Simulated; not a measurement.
# The cost of calculations on GaAs

GaAs has 2 atoms, and is taken here as neutral and with spin multiplicity 5, which need not be its ground state. A run at the full CI/cc-pVDZ level (54 basis functions) took 25 s, on one NVIDIA H100 GPU and 2 threads of an AMD EPYC 7R13 (Zen 3). Every run below took under a minute.

Neighbour distances: Ga–As 2.33 Å. Single points, run with an electronic-structure code.

| Method | Basis | Energy (hartree) | Correlation energy (hartree) | Wall time | Hardware | Notes |
| --- | --- | --- | --- | --- | --- | --- |
| PBE | cc-pVTZ (86 functions) | −4160.05824 | – | 3.6 s | 1 thread, Arm Neoverse V1 | unrestricted |
| r²SCAN | cc-pVTZ (86 functions) | −4160.66503 | – | 9.5 s | 1 thread, Arm Neoverse V1 | unrestricted |
| HF | cc-pVTZ (86 functions) | −4157.46963 | – | 3.0 s | 1 thread, Arm Neoverse V1 | unrestricted |
| HSE06 | cc-pVTZ (86 functions) | −4160.16680 | – | 6.5 s | 1 thread, Arm Neoverse V1 | unrestricted |
| PBE0 | cc-pVTZ (86 functions) | −4160.16465 | – | 6.5 s | 1 thread, Arm Neoverse V1 | unrestricted |
| ωB97M-V | cc-pVTZ (86 functions) | −4160.45886 | – | 18 s | 1 thread, Arm Neoverse V1 | unrestricted |
| B2PLYP | cc-pVTZ (86 functions) | −4159.85952 | – | 6.0 s | 1 thread, Arm Neoverse V1 | 28 frozen orbitals; unrestricted |
| MP2 | STO-3G (36 functions) | −4110.25304 | −0.01152 | 9.5 s | 1 thread, Arm Neoverse V1 | 28 frozen orbitals; unrestricted |
| RPA@PBE | cc-pVTZ (86 functions) | −4157.69021 | −0.25790 | 5.5 s | 1 thread, Arm Neoverse V1 | 28 frozen orbitals; unrestricted |
| MRCISD+Q(8,8) | STO-3G (36 functions) | −4144.13672 | – | 15 s | 1 thread, Arm Neoverse V1 | frozen core; restricted open-shell; scalar-relativistic |
| CCSD(T) | cc-pVTZ (86 functions) | −4157.61736 | −0.14774 | 12 s | 1 thread, Arm Neoverse V1 | 28 frozen orbitals; unrestricted |
| CCSDT(Q) | cc-pVTZ (86 functions) | −4157.61884 | −0.14921 | 55 s | 1 thread, Arm Neoverse V1 | 28 frozen orbitals; unrestricted |
| CCSDTQ | cc-pVDZ (54 functions) | −4157.44842 | −0.12106 | 15 s | 1 × NVIDIA H100 + 2 threads, AMD EPYC 7R13 (Zen 3) | 28 frozen orbitals; unrestricted |
| full CI | cc-pVDZ (54 functions) | −4157.44753 | – | 25 s | 1 × NVIDIA H100 + 2 threads, AMD EPYC 7R13 (Zen 3) | 28 frozen orbitals; restricted open-shell |

No ratio to PBE/cc-pVTZ is drawn for the higher levels, because of different hardware or settings or searches for a lower state. CCSDT(Q)/cc-pVTZ lies 1.48 millihartree below CCSD(T)/cc-pVTZ. A busy host probably lengthened the run of CCSDTQ/cc-pVDZ.

The full CI/cc-pVDZ run was launched with `dft run in.yaml --threads 2 --pin off --events-out ev --progress --plain --max-ram 24576MiB --backend cuda --devices 0, --max-vram 18GiB`.

Times are wall-clock times, each measured once on a host shared with other jobs, which makes it rough. Other jobs may have used the GPU too. The times of the program are those of a development build of December 2026. Unless noted, its times include a search for a lower state from other starts. Results belong to these settings; their convergence is not shown here.
